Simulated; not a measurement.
# How long does CCSD(T) take for BSiPNH8?

BSiPNH8 (SMILES NB[PH2+][SiH3]) has 12 atoms, and is taken here with a charge of +1 and with spin multiplicity 1. A run at the CCSD(T)/def2-SVP level (104 basis functions) took 6.9 s, on 2 threads of an Intel Xeon Platinum 8259CL (Cascade Lake). Every run below took under ten seconds.

Neighbour distances include: Si–P 2.34 Å, B–P 1.97 Å, B–N 1.38 Å, P–H 1.42 Å. Single points, run with an electronic-structure code. Each run used 2 threads of an Intel Xeon Platinum 8259CL (Cascade Lake).
- PBE0 (def2-TZVPD, 232 functions; also forces): 8.7 s; energy −714.74470 hartree, HOMO–LUMO gap 7.66 eV
- MP2 (def2-TZVPP, 258 functions; 12 frozen orbitals): 7.5 s; energy −713.92870 hartree, correlation energy −0.58938 hartree
- CCSD(T) (def2-SVP, 104 functions; 12 frozen orbitals): 6.9 s; energy −713.58163 hartree, correlation energy −0.55786 hartree

No ratio to PBE0/def2-TZVPD is drawn for MP2/def2-TZVPP or CCSD(T)/def2-SVP, since the runs differ in settings.

Another geometry was used too. Neighbour distances include: Si–P 2.31 Å, B–P 1.92 Å, B–N 1.36 Å, P–H 1.38 Å. Single point, computed with an electronic-structure code. Settings: def2-SVP (104 functions); no search from other starts. r²SCAN-D4 took 1.6 s on 2 threads of an Intel Xeon Platinum 8259CL (Cascade Lake). Result: energy −714.68291 hartree, HOMO–LUMO gap 6.15 eV.

The CCSD(T)/def2-SVP run was launched with `dft run input.yaml --threads 2 --pin off --max-ram 4350MiB --events-out events.jsonl --progress --plain --runs-dir runs`.

Each time is the wall time of a single run on a host shared with other jobs, which makes it rough. The program was a development build of December 2026, and later builds may differ in speed. Unless noted, its times include a search for a lower state from other starts. The results hold for the settings shown, and need not be converged.
